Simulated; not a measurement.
# What r²SCAN and CCSD(T) cost for C4H10Si2

C4H10Si2 (SMILES C=C([SiH3])C=C[SiH3]) has 16 atoms, and is taken here as neutral and with spin multiplicity 1. A run at the CCSD(T)/def2-SVP level (142 basis functions) needed 11 s, on 2 threads of an Intel Xeon 6975P-C (Granite Rapids). Every run below took under a minute.

Neighbour distances: Si–C 1.88 to 1.89 Å, C–C 1.35 to 1.48 Å, Si–H 1.49 Å, C–H 1.09 to 1.10 Å. Single points, computed with an electronic-structure code. Each one ran with 2 threads of an Intel Xeon 6975P-C (Granite Rapids).

| Method | Basis | Energy (hartree) | Correlation energy (hartree) | Wall time | Notes |
| --- | --- | --- | --- | --- | --- |
| MP2 | def2-TZVPP (348 functions) | −736.08711 | −0.90038 | 11 s | 14 frozen orbitals |
| CCSD(T) | def2-SVP (142 functions) | −735.65799 | −0.84647 | 11 s | 14 frozen orbitals |

No ratio is drawn from the two times, since the runs differ in settings.

Another geometry was used too. Neighbour distances: Si–C 1.87 to 1.89 Å, C–C 1.34 to 1.45 Å, Si–H 1.46 to 1.47 Å, C–H 1.08 to 1.09 Å. Single point, computed with an electronic-structure code. Settings: def2-SVP (142 functions); no search from other starts. r²SCAN-D4 took 1.6 s on 2 threads of an Intel Xeon 6975P-C (Granite Rapids). Result: energy −736.92076 hartree, HOMO–LUMO gap 4.20 eV.

The CCSD(T)/def2-SVP run was launched with `dft run input.yaml --threads 2 --pin off --max-ram 5220MiB --events-out events.jsonl --progress --plain --runs-dir runs`.

Each time is the wall time of a single run on a shared host, where other jobs can slow it. The program was a development build of December 2026, and later builds may differ in speed. Unless noted, its times include a search for a lower state from other starts. The results hold for the settings shown, and need not be converged.
